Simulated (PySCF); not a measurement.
# What ωB97X-D and PBE0 cost for C2H4Cl2O2Si

C2H4Cl2O2Si (SMILES Cl[Si]1(Cl)OCCO1) has 11 atoms, and is taken here as neutral and with spin multiplicity 1. An NMR calculation at the PBE0/cc-pVDZ level (130 basis functions) finished in 13 s in PySCF, on 1 thread of an Intel Xeon Platinum 8259CL (Cascade Lake). Every run below took under a minute.

Neighbour distances include: Si–Cl 2.03 to 2.04 Å, Si–O 1.66 Å, C–O 1.42 Å, C–C 1.54 Å. NMR calculations, run with PySCF 2.14.0 (with in-house routines). Settings: density fitting. Hardware for each run: 1 thread of an Intel Xeon Platinum 8259CL (Cascade Lake).

| Method | Basis | Mean C shielding (ppm) | Mean H shielding (ppm) | HOMO–LUMO gap (eV) | Wall time | Notes |
| --- | --- | --- | --- | --- | --- | --- |
| PBE0 | cc-pVDZ (130 functions) | 133.1 | 27.42 | 8.54 | 13 s |  |
| ωB97X-D | pcSseg-1 (160 functions) | 117.7 | 27.43 | 12.37 | 46 s | also field gradients and fields on a grid |

No cost ratio is given, since the runs differ in settings.

Times are wall-clock times, each measured once on a host shared with other jobs, which makes it rough. The results hold for the settings shown, and need not be converged.
